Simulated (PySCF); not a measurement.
# C4H6N3 at 2 levels of theory: results, times and hardware

C4H6N3 (SMILES [CH2-]n1nncc1C) has 13 atoms, and is taken here with a charge of −1 and with spin multiplicity 1. An NMR calculation at the PBE0/pcSseg-1 level (149 basis functions) finished in 27 s in PySCF, on 1 thread of an Intel Xeon at 2.7 GHz. Every run below took under a minute.

Neighbour distances: N–N 1.32 to 1.34 Å, C–N 1.34 to 1.41 Å, C–C 1.39 to 1.48 Å, C–H 1.09 to 1.11 Å. NMR calculation, computed with PySCF 2.14.0 (with in-house routines). Settings: pcSseg-1 (149 functions); density fitting. PBE0 took 27 s on 1 thread of an Intel Xeon at 2.7 GHz. Result: mean C shielding 109.2 ppm, mean H shielding 28.20 ppm, HOMO–LUMO gap 4.76 eV.

The geometry is the same as above. Single point, run with PySCF 2.14.0 (with in-house routines). Settings: aug-pcseg-1 (215 functions); density fitting. TPSSh took 44 s on 1 thread of an Intel Xeon at 2.7 GHz. Result: energy −320.21020 hartree, HOMO–LUMO gap 1.69 eV.

The highest filled level lies above zero in at least one run, where the extra charge is then held only by the finite basis.

Times are wall-clock times, each measured once on a host shared with other jobs, which makes it rough. Results belong to these settings; their convergence is not shown here.
